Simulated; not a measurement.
# The cost of calculations on GaSiH7O4

GaSiH7O4 (SMILES O[SiH](O)[O][GaH2-][OH2+]) has 13 atoms, and is taken here as neutral and with spin multiplicity 1. A run at the CCSD(T)/def2-SVP level (141 basis functions) finished in 16 s, on 2 threads of an Intel Xeon 6975P-C (Granite Rapids).

Neighbour distances include: Ga–O 1.86 to 2.08 Å, Si–O 1.61 to 1.70 Å, Ga–H 1.57 Å, Si–H 1.48 Å. Single points, computed with an electronic-structure code. Each one ran with 2 threads of an Intel Xeon 6975P-C (Granite Rapids).

| Method | Basis | Energy (hartree) | Correlation energy (hartree) | HOMO–LUMO gap (eV) | Dipole (D) | Wall time | Notes |
| --- | --- | --- | --- | --- | --- | --- | --- |
| PBE0 | def2-SVPD (210 functions) | −2518.40956 | – | 7.51 | 2.25 | 6.6 s | also forces |
| MP2 | def2-TZVPP (312 functions) | −2517.41704 | −1.33854 | – | – | 8.4 s | 18 frozen orbitals |
| CCSD(T) | def2-SVP (141 functions) | −2516.46113 | −1.13069 | – | – | 16 s | 18 frozen orbitals |

No ratio to PBE0/def2-SVPD is drawn for MP2/def2-TZVPP or CCSD(T)/def2-SVP, since the runs differ in settings.

Another geometry was used too. Neighbour distances include: Ga–O 1.80 to 2.09 Å, Si–O 1.60 to 1.66 Å, Ga–H 1.54 Å, Si–H 1.45 Å. Single point, computed with an electronic-structure code. Settings: def2-SVP (141 functions); no search from other starts. r²SCAN-D4 took 1.8 s on 2 threads of an Intel Xeon 6975P-C (Granite Rapids). Result: energy −2518.88531 hartree, HOMO–LUMO gap 6.60 eV.

The CCSD(T)/def2-SVP run was launched with `dft run input.yaml --threads 2 --pin off --max-ram 6090MiB --events-out events.jsonl --progress --plain --runs-dir runs`.

Times are wall-clock times, each measured once on a host shared with other jobs, which makes it rough. The times of the program are those of a development build of December 2026. Unless noted, its times include a search for a lower state from other starts. The results hold for the settings shown, and need not be converged.
